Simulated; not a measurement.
# Timings for BaSi4: PBE and r²SCAN

The system is a crystal of composition BaSi4. A run at the r²SCAN level (10 atoms, 4×10×6 k mesh) needed 13 min, on 1 thread of an Intel Xeon at 2.5 GHz (Skylake/Cascade Lake).

Cell: 10 atoms, space group Pmma, edges of 9.460, 3.940 and 6.274 Å, angles of 90°, 23.39 Å³ per atom. Single points with forces, stress, bands on a path, DOS, Bader charges, populations and fields on a grid, computed with an electronic-structure code. Settings: a 4×10×6 k mesh; no spin polarisation. Each one ran with 1 thread of an Intel Xeon at 2.5 GHz (Skylake/Cascade Lake).

| Method | Basis | Gap (eV) | Pressure (GPa) | Largest force (eV/Å) | Wall time |
| --- | --- | --- | --- | --- | --- |
| PBE | PAW, 420 eV | none | 0.0 | 0.006 | 9.3 min |
| r²SCAN | PAW, 500 eV | none | −0.4 | 0.171 | 13 min |

No ratio is drawn from the two times, since the runs differ in settings.

The r²SCAN run was launched with `dft run input.yaml --threads 1 --pin off --max-ram 2560MiB --backend cpu --events-out ev --progress --plain --runs-dir out`.

Times are wall-clock times, each measured once on a host shared with other jobs, which makes it rough. The times of the program are those of a development build of December 2026. Results belong to these settings; their convergence is not shown here.
